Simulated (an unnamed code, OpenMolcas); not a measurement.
# What PBE and CCSD(T) cost for CH5BFNO

CH5BFNO (SMILES COB(N)F) has 10 atoms, and is taken here as neutral and with spin multiplicity 3, which need not be its ground state. A run at the CCSD(T)/cc-pVDZ level (95 basis functions) finished in 3.1 min in the unnamed code, on 1 thread of an Arm Neoverse V1.

Neighbour distances include: C–O 1.41 Å, B–F 1.34 Å, B–O 1.36 Å, B–N 1.40 Å. Single points, computed with the unnamed code. Settings: unrestricted. Each one ran with 1 thread of an Arm Neoverse V1.

| Method | Basis | Energy (hartree) | Correlation energy (hartree) | Wall time | Notes |
| --- | --- | --- | --- | --- | --- |
| BLYP | cc-pVDZ (95 functions) | −295.60411 | – | 20 s |  |
| PBE | cc-pVDZ (95 functions) | −295.34393 | – | 21 s |  |
| r²SCAN | cc-pVDZ (95 functions) | −295.53200 | – | 48 s |  |
| HF | cc-pVDZ (95 functions) | −294.12777 | – | 8.7 s |  |
| B3LYP | 6-31G* (85 functions) | −295.64707 | – | 35 s |  |
| PBE0 | cc-pVDZ (95 functions) | −295.35477 | – | 29 s |  |
| MP2 | cc-pVDZ (95 functions) | −294.86311 | −0.73535 | 9.3 s | 5 frozen orbitals |
| CCSD(T) | cc-pVDZ (95 functions) | −294.92509 | −0.79733 | 3.1 min | 5 frozen orbitals |

No ratio to PBE/cc-pVDZ is drawn for the higher levels, because of different settings or searches for a lower state. MP2/cc-pVDZ gives 92 % of the correlation energy of CCSD(T)/cc-pVDZ.

The geometry is the same as above. Single points, computed with OpenMolcas 26.06. Settings: cc-pVDZ (95 functions); unrestricted. Each one ran with 1 thread of an AMD EPYC 7R43 (Zen 3).

| Method | Energy (hartree) | Dipole (D) |
| --- | --- | --- |
| PBE | −295.34393 | 1.33 |
| r²SCAN | −295.53200 | 1.69 |
| HF | −294.12777 | 1.28 |
| PBE0 | −295.35477 | 1.43 |

No ratio to PBE is drawn for r²SCAN or PBE0, because of possibly different loads on the hosts.

The CCSD(T)/cc-pVDZ run was launched with `dft run job.yaml --threads 1 --pin off --max-ram 2610MiB --events-out events.jsonl --progress --plain --runs-dir runs`.

Each time is the wall time of a single run on a shared host, where other jobs can slow it. The times of the unnamed code are those of a development build of December 2026. Unless noted, its times include a search for a lower state from other starts. The results hold for the settings shown, and need not be converged.
